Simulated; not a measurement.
# How long does CCSDT(Q) take for AlBr?

AlBr has 2 atoms, and is taken here with a charge of +1 and with spin multiplicity 6, which need not be its ground state. A run at the CCSDT(Q)/cc-pVTZ level (77 basis functions) needed 56 s, on 1 thread of an Arm Neoverse V2.

Neighbour distances: Al–Br 2.53 Å. Single points, computed with an electronic-structure code. Settings: cc-pVTZ (77 functions); unrestricted. Each run used 1 thread of an Arm Neoverse V2.

| Method | Energy (hartree) | Correlation energy (hartree) | Wall time | Notes |
| --- | --- | --- | --- | --- |
| PBE | −2815.41702 | – | 4.6 s |  |
| r²SCAN | −2815.90313 | – | 4.7 s |  |
| HF | −2813.80344 | – | 2.2 s |  |
| B3LYP | −2815.97647 | – | 2.9 s |  |
| PBE0 | −2815.53303 | – | 3.0 s |  |
| ωB97M-V | −2815.76757 | – | 13 s |  |
| B2PLYP | −2815.40256 | – | 5.5 s | 19 frozen orbitals |
| RPA@PBE | −2814.06216 | −0.28235 | 7.0 s | 19 frozen orbitals |
| CCSD(T) | −2813.95745 | −0.15401 | 9.5 s | 19 frozen orbitals |
| CCSDT(Q) | −2813.95864 | −0.15520 | 56 s | 19 frozen orbitals |

No ratio to PBE is drawn for the higher levels, because of searches for a lower state. CCSDT(Q) lies 1.19 millihartree below CCSD(T).

The CCSDT(Q) run was launched with `dft run in.yaml --threads 1 --pin off --events-out ev --progress --plain --max-ram 2393MiB`.

Each time is the wall time of a single run on a host shared with other jobs, which makes it rough. The program was a development build of December 2026, and later builds may differ in speed. Unless noted, its times include a search for a lower state from other starts. Results belong to these settings; their convergence is not shown here.
